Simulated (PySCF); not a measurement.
What TPSSh and M06-2X cost for C5H10PSi

C5H10PSi (SMILES CP1[CH-]C(=[SiH2])CC1) has 17 atoms, and is taken here with a charge of −1 and with spin multiplicity 1. A run at the M06-2X/ma-def2-SVP level (184 basis functions) finished in 46 s in PySCF, on 1 thread of an Intel Xeon at 2.7 GHz. Every run below took under a minute.

Neighbour distances include: C–P 1.78 to 1.89 Å, Si–C 1.82 Å, C–C 1.36 to 1.53 Å, Si–H 1.47 Å. Single points, computed with PySCF 2.14.0 (with in-house routines). Settings: density fitting. Each run used 1 thread of an Intel Xeon at 2.7 GHz.

Method        Basis                        Energy (hartree)  HOMO–LUMO gap (eV)  Wall time  Notes
M06-2X        ma-def2-SVP (184 functions)  −826.97310        5.01                46 s       continuum solvent, tetrahydrofuran
TPSSh-D3(BJ)  def2-SV(P) (126 functions)   −827.09230        2.96                29 s

No cost ratio is given, since the runs differ in settings. The highest filled level lies above zero in at least one run, where the extra charge is then held only by the finite basis.

Times are wall-clock times, each measured once on a shared host, where other jobs can slow it. The results hold for the settings shown, and need not be converged.
